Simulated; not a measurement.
# Ge3Te4 at 3 levels of theory: results, times and hardware

Ge3Te4 has 7 atoms, and is taken here with a charge of −1 and with spin multiplicity 2. A run at the PBE0-D4/def2-SVP level (200 basis functions) needed 22 s, on 4 threads of an Arm Neoverse V2.

Neighbour distances: Te–Te 2.73 Å, Ge–Te 2.57 to 2.84 Å, Ge–Ge 2.71 Å. Single points, run with an electronic-structure code. Settings: unrestricted. Hardware for each run: 4 threads of an Arm Neoverse V2.

| Method | Basis | Energy (hartree) | Wall time | Notes |
| --- | --- | --- | --- | --- |
| BLYP-D4 | def2-SVP (200 functions) | −7302.62650 | 9.0 s | no search from other starts; core potential; started from an earlier run |
| PBE | STO-3G (162 functions) | −32352.67017 | 28 s | also forces |
| PBE0-D4 | def2-SVP (200 functions) | −7301.90267 | 22 s | no search from other starts; core potential |

No ratio to PBE/STO-3G is drawn for PBE0-D4/def2-SVP, since the runs differ in settings. The highest filled level lies above zero in at least one run, where the extra charge is then held only by the finite basis.

The PBE0-D4/def2-SVP run was launched with `dft run in.yaml --threads 4 --pin off --events-out ev --progress --plain --max-ram 4787MiB`.

Times are wall-clock times, each measured once on a host shared with other jobs, which makes it rough. The program was a development build of December 2026, and later builds may differ in speed. Unless noted, its times include a search for a lower state from other starts. The results hold for the settings shown, and need not be converged.
